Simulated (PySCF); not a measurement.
# The cost of calculations on C4H9BO3

C4H9BO3 (SMILES OB(O)C1CCCO1) has 17 atoms, and is taken here as neutral and with spin multiplicity 1. An NMR calculation at the PBE0/pcSseg-1 level (181 basis functions) took 27 s in PySCF, on 1 thread of an Arm Neoverse V2. Every run below took under a minute.

Neighbour distances include: C–O 1.41 to 1.43 Å, B–O 1.35 Å, C–C 1.53 to 1.54 Å, B–C 1.61 Å. NMR calculations with field gradients, run with PySCF 2.14.0 (with in-house routines). Settings: density fitting. Hardware for each run: 1 thread of an Arm Neoverse V2.
- OLYP (pcSseg-1, 181 functions): 35 s; mean C shielding 130.5 ppm, mean H shielding 28.59 ppm, HOMO–LUMO gap 5.87 eV
- PBE0 (pcSseg-1, 181 functions): 27 s; mean C shielding 135.5 ppm, mean H shielding 28.61 ppm, HOMO–LUMO gap 8.46 eV
- WP04 (STO-3G, 49 functions): 5.5 s; mean C shielding 182.4 ppm, mean H shielding 30.51 ppm, HOMO–LUMO gap 7.59 eV

No ratio to OLYP/pcSseg-1 is drawn for PBE0/pcSseg-1 or WP04/STO-3G, since the runs differ in settings.

Times are wall-clock times, each measured once on a host shared with other jobs, which makes it rough. Results belong to these settings; their convergence is not shown here.
